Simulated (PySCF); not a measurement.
# C5H10Si at 2 levels of theory: results, times and hardware

C5H10Si (SMILES CC#CCC[SiH3]) has 16 atoms, and is taken here as neutral and with spin multiplicity 1. An NMR calculation at the PBE0/pcSseg-1 level (159 basis functions) needed 15 s in PySCF, on 1 thread of an Arm Neoverse V2.

Neighbour distances: Si–C 1.91 Å, C–C 1.24 to 1.52 Å, Si–H 1.39 to 1.55 Å, C–H 1.06 to 1.14 Å. TDDFT calculation with polarisability, run with PySCF 2.14.0 (with in-house routines). Settings: def2-SVPD (204 functions); density fitting. CAM-B3LYP (5 singlets and 2 triplets) took 26 s on 1 thread of an Arm Neoverse V2. Result: lowest singlet excitation 5.79 eV, HOMO–LUMO gap 9.51 eV.

The geometry is the same as above. NMR calculation with field gradients, computed with PySCF 2.14.0 (with in-house routines). Settings: pcSseg-1 (159 functions); density fitting. PBE0 took 15 s on 1 thread of an Arm Neoverse V2. Result: mean C shielding 137.0 ppm, mean H shielding 28.98 ppm, HOMO–LUMO gap 7.73 eV.

Each time is the wall time of a single run on a shared host, where other jobs can slow it. The results hold for the settings shown, and need not be converged.
